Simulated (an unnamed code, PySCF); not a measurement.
# C4H6Na at 3 levels of theory: results, times and hardware

C4H6Na has 11 atoms, and is taken here with a charge of +1 and with spin multiplicity 1.

Neighbour distances: Na–C 2.53 to 2.60 Å, C–C 1.21 to 1.53 Å, C–H 1.06 to 1.10 Å. Single points, computed with the unnamed code. Each one ran with 2 threads of an Intel Xeon at 2.5 GHz (Skylake/Cascade Lake).

| Method | Basis | Energy (hartree) | Wall time | Notes |
| --- | --- | --- | --- | --- |
| r²SCAN-D4 | def2-SVP (101 functions) | −317.77534 | 5.1 s | no search from other starts |
| HF | STO-3G (35 functions) | −312.83809 | 1.1 s |  |

No cost ratio is given, since the runs differ in settings.

Another geometry was used too. Neighbour distances: Na–C 2.57 to 2.73 Å, C–C 1.22 to 1.53 Å, C–H 1.08 to 1.10 Å. Single point, run with PySCF 2.14.0 (with in-house routines). Settings: def2-TZVP (192 functions); density fitting; PBE0-D3(BJ). Result: energy −317.84334 hartree, HOMO–LUMO gap 6.81 eV.

The r²SCAN-D4/def2-SVP run was launched with `dft run input.yaml --threads 2 --pin off --max-ram 4350MiB --events-out events.jsonl --progress --plain --runs-dir runs`.

Each time is the wall time of a single run on a shared host, where other jobs can slow it. The unnamed code was a development build of December 2026, and later builds may differ in speed. Unless noted, its times include a search for a lower state from other starts. Results belong to these settings; their convergence is not shown here.
